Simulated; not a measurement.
# How long does PBE0 take for CaGeO3?

The system is a crystal of composition CaGeO3. A run at the PBE0 level (20 atoms, 4×2×4 k mesh) needed 3.0 min, on 6 threads of an Intel Xeon Platinum 8488C (Sapphire Rapids).

Starting cell: 20 atoms, space group Pnma, edges of 5.371, 7.546 and 5.325 Å, angles of 90°, 10.79 Å³ per atom. Relaxations of cell and atoms, run with an electronic-structure code. Settings: a 6×4×6 k mesh; no spin polarisation. Each one ran with 8 threads of an Arm Neoverse V1.

| Method | Basis | Relaxed volume (Å³/atom) | Gap (eV) | Wall time |
| --- | --- | --- | --- | --- |
| PBE-D3(BJ) | PAW, 420 eV | 10.56 | 2.24 | 1.8 min |
| PBEsol | PAW, 420 eV | 10.40 | 2.34 | 1.8 min |
| r²SCAN | PAW, 500 eV | 10.35 | 2.88 | 2.4 min |

No ratio to PBE-D3(BJ) is drawn for r²SCAN, since the runs differ in settings.

Another cell: 20 atoms, space group Pnma, edges of 5.287, 7.450 and 5.262 Å, angles of 90°, 10.36 Å³ per atom. Single point with forces, stress, DOS, Bader charges, populations and fields on a grid, computed with an electronic-structure code. Settings: plane waves to 420 eV with PAW (an earlier set); a 4×2×4 k mesh; no spin polarisation. PBE0 took 3.0 min on 6 threads of an Intel Xeon Platinum 8488C (Sapphire Rapids). Result: gap 4.61 eV, pressure −0.9 GPa, largest force 0.031 eV/Å.

The PBE0 run was launched with `dft run input.yaml --threads 6 --pin off --max-ram 14336MiB --backend cpu --events-out ev --progress --plain --runs-dir out`.

Each time is the wall time of a single run on a shared host, where other jobs can slow it. The program was a development build of December 2026, and later builds may differ in speed. Gaps are read on the k mesh, which can miss the band edges. Results belong to these settings; their convergence is not shown here.
